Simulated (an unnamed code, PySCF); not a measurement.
Timings for Si2SbH6Cl: CCSD(T) and more

Si2SbH6Cl (SMILES [SiH3][Sb]([SiH3])[Cl]) has 10 atoms, and is taken here as neutral and with spin multiplicity 1. A run at the CCSD(T)/def2-TZVPP level (260 basis functions) needed 4.7 min in the unnamed code, on 4 threads of an Arm Neoverse V1.

Neighbour distances: Sb–Cl 2.38 Å, Si–Sb 2.58 Å, Si–H 1.48 to 1.49 Å. Single points, run with the unnamed code. Settings: core potential. Each one ran with 4 threads of an Arm Neoverse V1.

Method      Basis                       Energy (hartree)  Correlation energy (hartree)  HOMO–LUMO gap (eV)  Dipole (D)  Wall time  Notes
LDA         def2-TZVPP (260 functions)  −1278.89366       –                             3.37                –           1.6 s
revPBE-D4   def2-TZVPP (260 functions)  −1282.98932       –                             3.49                –           2.7 s
B97M-V      def2-TZVPP (260 functions)  −1282.85184       –                             3.87                –           16 s
r²SCAN-D4   def2-TZVPP (260 functions)  −1283.13242       –                             –                   –           7.0 s
HF          def2-TZVPD (242 functions)  −1280.19671       –                             –                   2.63        6.0 s      also forces
HSE06-D4    def2-TZVPP (260 functions)  −1282.71460       –                             4.46                –           6.0 s
PBE0-D4     def2-TZVPP (260 functions)  −1282.73831       –                             5.22                –           5.5 s
r²SCANh-D4  def2-TZVPP (260 functions)  −1283.11577       –                             4.47                –           9.0 s
PBE-QIDH    def2-TZVPP (260 functions)  −1282.27321       –                             –                   –           8.5 s      19 frozen orbitals
MP2         def2-QZVPP (472 functions)  −1281.30454       −1.07406                      –                   –           28 s       19 frozen orbitals
RPA@PBE     def2-TZVPP (260 functions)  −1281.44950       −1.31839                      –                   –           7.5 s      19 frozen orbitals
CCSD(T)     def2-TZVPP (260 functions)  −1281.07316       −0.87589                      –                   –           4.7 min    19 frozen orbitals

With matching settings and hardware, PBE-QIDH/def2-TZVPP took about 5.2 times as long as LDA/def2-TZVPP, RPA@PBE/def2-TZVPP about 4.6 times and CCSD(T)/def2-TZVPP about 170 times. No ratio to LDA/def2-TZVPP is drawn for MP2/def2-QZVPP, since the runs differ in settings.

Neighbour distances: Sb–Cl 2.38 Å, Si–Sb 2.58 Å, Si–H 1.48 to 1.49 Å. Single points, computed with PySCF 2.14.0. Hardware for each run: 1 thread of an Intel Xeon at 2.7 GHz.

Method   Basis                     Energy (hartree)  Correlation energy (hartree)  HOMO–LUMO gap (eV)  Dipole (D)  Notes
PBE      def2-SVP (110 functions)  −1282.23827       –                             3.50                1.99        core potential; also forces
HF       def2-SVP (110 functions)  −1279.82179       –                             10.70               2.63        core potential; also forces
PBE0     def2-SVP (110 functions)  −1282.35415       –                             5.30                2.21        core potential; also forces
CCSD(T)  3-21G (82 functions)      −7321.52150       −0.26197                      –                   –           33 frozen orbitals

The CCSD(T)/def2-TZVPP run was launched with:
    dft run in.yaml --threads 4 --pin off --events-out ev --progress --plain --max-ram 10444MiB

Times are wall-clock times, each measured once on a shared host, where other jobs can slow it. The times of the unnamed code are those of a development build of December 2026. Unless noted, its times include a search for a lower state from other starts. The results hold for the settings shown, and need not be converged.
